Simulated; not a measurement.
# Be3Se2 at 9 levels of theory: results, times and hardware

Be3Se2 has 5 atoms, and is taken here as neutral and with spin multiplicity 5, which need not be its ground state. A run at the RPA@PBE/def2-TZVP level (153 basis functions) took 5.5 s, on 4 threads of an Arm Neoverse V1, building on an earlier run. Every run below took under five minutes.

Neighbour distances: Be–Se 2.06 to 2.20 Å, Be–Be 2.27 to 2.32 Å. Single points, computed with an electronic-structure code. Settings: unrestricted; no search from other starts. Each one ran with 4 threads of an Arm Neoverse V1.

| Method | Basis | Energy (hartree) | Correlation energy (hartree) | Wall time | Notes |
| --- | --- | --- | --- | --- | --- |
| BLYP-D4 | def2-TZVP (153 functions) | −4847.35972 | – | 3.3 s | started from an earlier run |
| PBE-D4 | def2-TZVP (153 functions) | −4846.49811 | – | 3.2 s | started from an earlier run |
| r²SCAN-D4 | def2-TZVP (153 functions) | −4847.26008 | – | 9.5 s | started from an earlier run |
| HF | 6-31G (81 functions) | −4842.83918 | – | 1.6 s |  |
| HSE06-D4 | def2-TZVP (153 functions) | −4846.66151 | – | 6.5 s | started from an earlier run |
| PBE0-D4 | def2-TZVP (153 functions) | −4846.65853 | – | 7.0 s | started from an earlier run |
| ωB97M-V | def2-TZVP (153 functions) | −4846.97482 | – | 61 s | started from an earlier run |
| MP2 | def2-TZVP (153 functions) | −4844.25341 | −0.67304 | 4.6 s | 18 frozen orbitals; started from an earlier run |
| RPA@PBE | def2-TZVP (153 functions) | −4844.66237 | −1.15712 | 5.5 s | 18 frozen orbitals; started from an earlier run |

No ratio to PBE-D4/def2-TZVP is drawn for the higher levels, because of a start from an earlier run.

The RPA@PBE/def2-TZVP run was launched with `dft run in.yaml --threads 4 --pin off --events-out ev --progress --plain --max-ram 3916MiB`.

Times are wall-clock times, each measured once on a host shared with other jobs, which makes it rough. The times of the program are those of a development build of December 2026. The results hold for the settings shown, and need not be converged.
